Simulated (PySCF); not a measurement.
# Timings for C8H7N: KT2 and PBE0

C8H7N (SMILES Nc1cccc2c1C=C2) has 16 atoms, and is taken here as neutral and with spin multiplicity 1. A run at the PBE0/def2-SVP level (161 basis functions) needed 4.8 s in PySCF, on 1 thread of an AMD EPYC 9R05. Every run below took under a minute.

Neighbour distances: C–N 1.38 Å, C–C 1.34 to 1.51 Å, N–H 1.01 Å, C–H 1.07 to 1.08 Å. Single point, computed with PySCF 2.14.0 (with in-house routines). Settings: def2-SVP (161 functions); density fitting; continuum solvent, chloroform. PBE0 took 4.8 s on 1 thread of an AMD EPYC 9R05. Result: energy −363.03927 hartree, HOMO–LUMO gap 3.96 eV, dipole 2.22 D.

The geometry is the same as above. NMR calculation, run with PySCF 2.14.0 (with in-house routines). Settings: pcSseg-1 (188 functions); density fitting; continuum solvent, chloroform. KT2 took 10 s on 1 thread of an AMD EPYC 9R05. Result: mean C shielding 57.9 ppm, mean H shielding 26.48 ppm, HOMO–LUMO gap 2.14 eV.

Each time is the wall time of a single run on a host shared with other jobs, which makes it rough. Results belong to these settings; their convergence is not shown here.
